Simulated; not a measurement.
# How long does r²SCAN take for CHF2OZn?

CHF2OZn has 6 atoms, and is taken here with a charge of +1 and with spin multiplicity 1. A run at the r²SCAN-D4/def2-SVP level (92 basis functions) finished in 3.3 s, on 1 thread of an Intel Xeon at 2.5 GHz (Skylake/Cascade Lake). Every run below took under ten seconds.

Neighbour distances: Zn–F 1.97 Å, C–F 1.26 to 1.54 Å, C–O 1.13 Å, Zn–H 1.46 Å. Single points, computed with an electronic-structure code. Hardware for each run: 1 thread of an Intel Xeon at 2.5 GHz (Skylake/Cascade Lake).
- r²SCAN-D4 (def2-SVP, 92 functions; no search from other starts): 3.3 s; energy −2092.04639 hartree, HOMO–LUMO gap 6.23 eV
- HF (STO-3G, 39 functions): 1.4 s; energy −2064.91655 hartree

No ratio is drawn from the two times, since the runs differ in settings.

The r²SCAN-D4/def2-SVP run was launched with `dft run input.yaml --threads 1 --pin off --max-ram 2610MiB --events-out events.jsonl --progress --plain --runs-dir runs`.

Times are wall-clock times, each measured once on a shared host, where other jobs can slow it. The program was a development build of December 2026, and later builds may differ in speed. Unless noted, its times include a search for a lower state from other starts. The results hold for the settings shown, and need not be converged.
